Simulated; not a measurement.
C3H9Al at 3 levels of theory: results, times and hardware

C3H9Al has 13 atoms, and is taken here with a charge of −1 and with spin multiplicity 2. A run at the PBE0-D4/def2-TZVPD level (235 basis functions) finished in 3.5 s, on 4 threads of an Intel Xeon 6975P-C (Granite Rapids), building on an earlier run. Every run below took under ten seconds.

Neighbour distances: Al–C 1.98 Å, C–C 1.54 Å, Al–H 1.60 Å, C–H 1.10 to 1.11 Å. Single points, run with an electronic-structure code. Settings: def2-TZVPD (235 functions); unrestricted; no search from other starts; started from an earlier run. Each one ran with 4 threads of an Intel Xeon 6975P-C (Granite Rapids).

Method     Energy (hartree)  Wall time
PBE-D4     −361.88292        2.5 s
r²SCAN-D4  −362.08617        4.0 s
PBE0-D4    −361.92877        3.5 s

No ratio to PBE-D4 is drawn for r²SCAN-D4 or PBE0-D4, because of a start from an earlier run. The highest filled level lies above zero in at least one run, where the extra charge is then held only by the finite basis.

The PBE0-D4 run was launched with:
    dft run in.yaml --threads 4 --pin off --events-out ev --progress --plain --max-ram 3916MiB

Each time is the wall time of a single run on a host shared with other jobs, which makes it rough. The program was a development build of December 2026, and later builds may differ in speed. The results hold for the settings shown, and need not be converged.
